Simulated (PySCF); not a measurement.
C4H4FO2 at 2 levels of theory: results, times and hardware

C4H4FO2 (SMILES C=C(CF)C(=O)[O-]) has 11 atoms, and is taken here with a charge of −1 and with spin multiplicity 1. An NMR calculation at the PBE0/pcSseg-1 level (139 basis functions) finished in 12 s in PySCF, on 1 thread of an Arm Neoverse V1. Every run below took under a minute.

Neighbour distances: C–F 1.39 Å, C–O 1.24 to 1.25 Å, C–C 1.33 to 1.55 Å, C–H 1.09 to 1.10 Å. TDDFT calculation with polarisability, run with PySCF 2.14.0 (with in-house routines). Settings: def2-SVPD (181 functions); density fitting; continuum solvent, dimethylsulfoxide. CAM-B3LYP (6 singlets) took 25 s on 1 thread of an Arm Neoverse V1. Result: lowest singlet excitation 5.23 eV, HOMO–LUMO gap 9.18 eV.

The geometry is the same as above. NMR calculation, run with PySCF 2.14.0 (with in-house routines). Settings: pcSseg-1 (139 functions); density fitting; continuum solvent, water. PBE0 took 12 s on 1 thread of an Arm Neoverse V1. Result: mean C shielding 51.5 ppm, mean H shielding 25.73 ppm, HOMO–LUMO gap 6.49 eV.

Times are wall-clock times, each measured once on a host shared with other jobs, which makes it rough. Results belong to these settings; their convergence is not shown here.
